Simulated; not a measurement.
# Timings for RuAl2: PBEsol and r²SCAN

The system is a crystal of composition RuAl2. A relaxation of cell and atoms at the r²SCAN+rVV10 level (6 atoms, 6×6×6 k mesh) finished in 93 s, on 2 threads of an AMD EPYC 7R13 (Zen 3). Every run below took under five minutes.

Starting cell: 6 atoms, space group R-3m, edges of 6.791 Å, angles of 35.1°, 15.39 Å³ per atom. Relaxation of cell and atoms, run with an electronic-structure code. Settings: plane waves to 500 eV with PAW; a 6×6×6 k mesh; no spin polarisation. r²SCAN+rVV10 took 93 s on 2 threads of an AMD EPYC 7R13 (Zen 3). Result: relaxed volume 15.32 Å³/atom, no gap.

Starting cell: 12 atoms, space group P1, edges of 6.836, 6.878 and 13.645 Å, angles of 35.1°, 34.6° and 35°, 15.62 Å³ per atom. Relaxation of cell and atoms, run with an electronic-structure code. Further output: fields on a grid. Settings: plane waves to 420 eV with PAW; a 6×6×4 k mesh; no spin polarisation. PBEsol took 1.8 min on one NVIDIA H100 GPU and 2 threads of an AMD EPYC 7R13 (Zen 3). Result: relaxed volume 14.77 Å³/atom, no gap.

The r²SCAN+rVV10 run was launched with `dft run input.yaml --threads 2 --pin off --max-ram 29491MiB --backend cpu --events-out ev --progress --plain --runs-dir out`.

Each time is the wall time of a single run on a host shared with other jobs, which makes it rough. Other jobs may have used the GPU too. The times of the program are those of a development build of December 2026. Results belong to these settings; their convergence is not shown here.
